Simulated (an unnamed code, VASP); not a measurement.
# GeSb: results and run times by method

The system is a crystal of composition GeSb. A run at the PBE0 level (2 atoms, 6×6×6 k mesh) needed 44 min in VASP, with 1 MPI rank on an Intel Xeon Platinum 8259CL (Cascade Lake).

Cell: 2 atoms, space group Fm-3m, edges of 4.120 Å, angles of 60°, 24.73 Å³ per atom. Single points, run with VASP 6.6.1. Settings: no spin polarisation.

| Method | Basis | k mesh | Gap (eV) | Pressure (GPa) | Wall time | Hardware |
| --- | --- | --- | --- | --- | --- | --- |
| PBE | PAW (Ge_d, Sb), 520 eV | 8×8×8 | none | −0.2 | 34 s | 1 MPI rank, Intel Xeon Platinum 8488C (Sapphire Rapids) |
| r²SCAN | PAW (Ge_d, Sb), 550 eV | 7×7×7 | none | −2.1 | 30 s | 1 MPI rank, Intel Xeon Platinum 8488C (Sapphire Rapids) |
| PBE0 | PAW (Ge_d, Sb), 410 eV | 6×6×6 | none | −3.7 | 44 min | 1 MPI rank, Intel Xeon Platinum 8259CL (Cascade Lake) |

No ratio to PBE is drawn for r²SCAN or PBE0, since the runs differ in hardware or settings. The times of r²SCAN and PBE0 include a first step with PBE, which took 6.4 s and 7.9 s.

Starting cell: 2 atoms, space group Fm-3m, edges of 4.075 Å, angles of 60°, 23.93 Å³ per atom. Relaxation of cell and atoms, run with the unnamed code. Further output: fields on a grid. Settings: plane waves to 500 eV with PAW; a 12×12×12 k mesh; no spin polarisation; r²SCAN. Result: relaxed volume 24.03 Å³/atom, no gap.

Each step of the PBE0 run was launched with `mpirun -np 1 vasp_std > vasp.out`.

Each time is the wall time of a single run on a host shared with other jobs, which makes it rough. The unnamed code was a development build of December 2026. The results hold for the settings shown, and need not be converged.
